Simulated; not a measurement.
SiH2Se2Cl2 at 2 levels of theory: results, times and hardware

SiH2Se2Cl2 (SMILES Cl[Se][SiH2][Se]Cl) has 7 atoms, and is taken here as neutral and with spin multiplicity 1. A run at the r²SCAN-D4/def2-SVP level (128 basis functions) finished in 3.3 s, on 2 threads of an Arm Neoverse V1. Every run below took under ten seconds.

Neighbour distances: Se–Cl 2.14 Å, Si–Se 2.29 Å, Si–H 1.46 Å. Single points, computed with an electronic-structure code. Hardware for each run: 2 threads of an Arm Neoverse V1.

Method     Basis                     Energy (hartree)  HOMO–LUMO gap (eV)  Wall time  Notes
r²SCAN-D4  def2-SVP (128 functions)  −6013.18585       2.72                3.3 s      no search from other starts
HF         STO-3G (65 functions)     −5943.12523       –                   0.52 s

No ratio is drawn from the two times, since the runs differ in settings.

The r²SCAN-D4/def2-SVP run was launched with:
    dft run input.yaml --threads 2 --pin off --max-ram 6090MiB --events-out events.jsonl --progress --plain --runs-dir runs

Times are wall-clock times, each measured once on a shared host, where other jobs can slow it. The program was a development build of December 2026, and later builds may differ in speed. Unless noted, its times include a search for a lower state from other starts. Results belong to these settings; their convergence is not shown here.
